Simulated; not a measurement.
# What PBE and CCSD(T) cost for C4H5N

C4H5N (SMILES C=CCC#N) has 10 atoms, and is taken here as neutral and with spin multiplicity 3, which need not be its ground state. A run at the CCSD(T)/cc-pVDZ level (95 basis functions) finished in 47 s, on 1 thread of an AMD EPYC 9R45 (Zen 5). Every run below took under a minute.

Neighbour distances: C–N 1.15 Å, C–C 1.32 to 1.50 Å, C–H 1.08 to 1.10 Å. Single points, run with an electronic-structure code. Settings: cc-pVDZ (95 functions); unrestricted. Hardware for each run: 1 thread of an AMD EPYC 9R45 (Zen 5).

| Method | Energy (hartree) | Correlation energy (hartree) | Wall time | Notes |
| --- | --- | --- | --- | --- |
| PBE | −209.70813 | – | 4.5 s |  |
| revPBE | −209.92937 | – | 4.2 s |  |
| r²SCAN | −209.86825 | – | 7.5 s |  |
| HF | −208.68871 | – | 3.3 s |  |
| B3LYP | −209.98621 | – | 5.4 s |  |
| BHLYP | −209.86442 | – | 6.0 s |  |
| PBE0 | −209.73612 | – | 5.7 s |  |
| MP2 | −209.32228 | −0.63358 | 5.1 s | 5 frozen orbitals |
| CCSD(T) | −209.39328 | −0.70458 | 47 s | 5 frozen orbitals |

No ratio to PBE is drawn for the higher levels, because of different settings or searches for a lower state. MP2 gives 90 % of the correlation energy of CCSD(T).

The CCSD(T) run was launched with `dft run run.yaml --threads 1 --pin off --max-ram 2610MiB --events-out events.jsonl --progress --plain --runs-dir runs`.

Times are wall-clock times, each measured once on a shared host, where other jobs can slow it. The times of the program are those of a development build of December 2026. Unless noted, its times include a search for a lower state from other starts. Results belong to these settings; their convergence is not shown here.
